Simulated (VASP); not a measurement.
# Timings for Ti2MoSi2CN4O2: PBE and r²SCAN

The system is an interface cell of composition Ti2MoSi2CN4O2. A run at the r²SCAN+rVV10 level (12 atoms, 12×12×1 k mesh) finished in 44 min in VASP, with 1 MPI rank on an Intel Xeon.

Cell: 12 atoms, edges of 2.951, 2.951 and 29.600 Å, angles of 90°, 90° and 120°. Single points with forces and stress, run with VASP 6.6.1. Settings: a 12×12×1 k mesh; no spin polarisation. Each run used 1 MPI rank on an Intel Xeon.
- PBE (plane waves to 520 eV with PAW (C, Mo_sv, N, O, Si, Ti_sv)): 23 min; no gap, largest force 0.368 eV/Å
- r²SCAN+rVV10 (plane waves to 580 eV with PAW (C, Mo_sv, N, O, Si, Ti_sv)): 44 min; no gap, largest force 0.097 eV/Å

No ratio is drawn from the two times, since the runs differ in settings. The time of r²SCAN+rVV10 includes a first step with PBE, which took 16 min.

Each step of the r²SCAN+rVV10 run was launched with `mpirun -np 1 vasp_std > vasp.out`.

Times are wall-clock times, each measured once on a host shared with other jobs, which makes it rough. The results hold for the settings shown, and need not be converged.
